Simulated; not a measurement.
Timings for Zn7Sn4O16: LDA, HSE06 and more

The system is a supercell of composition Zn7Sn4O16 with a charge of −2 per cell. A run at the HSE06 level (27 atoms, 1×1×1 shifted k mesh) needed 12 s, on one NVIDIA H100 GPU and 2 threads of an AMD EPYC 7R13 (Zen 3), building on an earlier run. Every run below took under a minute.

Cell: 27 atoms, edges of 5.993, 6.243 and 8.672 Å, angles of 90°, 12.02 Å³ per atom. Single points with forces, computed with an electronic-structure code. Settings: a 1×1×1 shifted k mesh; no spin polarisation. Hardware for each run: one NVIDIA H100 GPU and 2 threads of an AMD EPYC 7R13 (Zen 3).

Method  Basis                         Gap (eV)  Largest force (eV/Å)  Wall time  Notes
LDA     PAW (an earlier set), 420 eV  2.65      0.371                 2.5 s
PBEsol  PAW (an earlier set), 550 eV  2.68      0.026                 2.0 s
HSE06   PAW (an earlier set), 420 eV  4.54      0.500                 12 s       started from an earlier run; also populations and analysis of states

No ratio to LDA is drawn for HSE06, since the runs differ in settings. The gap is 1.89 eV wider with HSE06 than with LDA.

Each time is the wall time of a single run on a host shared with other jobs, which makes it rough. Other jobs may have used the GPU too. The times of the program are those of a development build of December 2026. Gaps lie between the cell's highest filled and lowest empty level on the k mesh. The 1×1×1 mesh is coarse, and a denser one would cost more. Results belong to these settings; their convergence is not shown here.
